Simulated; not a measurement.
# PBr: results and run times by method

PBr has 2 atoms, and is taken here with a charge of +1 and with spin multiplicity 4, which need not be its ground state. A run at the CCSD(T)/def2-QZVPP level (159 basis functions) needed 83 s, on 1 thread of an Arm Neoverse V1.

Neighbour distances: P–Br 2.42 Å. Single points, computed with an electronic-structure code. Settings: def2-QZVPP (159 functions). Each run used 1 thread of an Arm Neoverse V1.

| Method | Energy (hartree) | Correlation energy (hartree) | Wall time | Notes |
| --- | --- | --- | --- | --- |
| BLYP | −2915.17195 | – | 22 s | unrestricted |
| PBE | −2914.59032 | – | 15 s | unrestricted |
| B97M-V | −2914.56903 | – | 39 s | unrestricted |
| r²SCAN | −2915.08601 | – | 28 s | unrestricted |
| HF | −2912.85083 | – | 19 s | unrestricted |
| B3LYP | −2915.17682 | – | 7.5 s | unrestricted |
| PBE0 | −2914.70233 | – | 8.5 s | unrestricted |
| ωB97M-V | −2914.96170 | – | 28 s | unrestricted |
| B2PLYP | −2914.59472 | – | 13 s | 19 frozen orbitals; unrestricted |
| CCSD(T) | −2913.13287 | −0.29382 | 83 s | 19 frozen orbitals; restricted open-shell |

No ratio to PBE is drawn for the higher levels, because of different settings or searches for a lower state.

The CCSD(T) run was launched with `dft run in.yaml --threads 1 --pin off --events-out ev --progress --plain --max-ram 2393MiB`.

Each time is the wall time of a single run on a host shared with other jobs, which makes it rough. The program was a development build of December 2026, and later builds may differ in speed. Unless noted, its times include a search for a lower state from other starts. The results hold for the settings shown, and need not be converged.
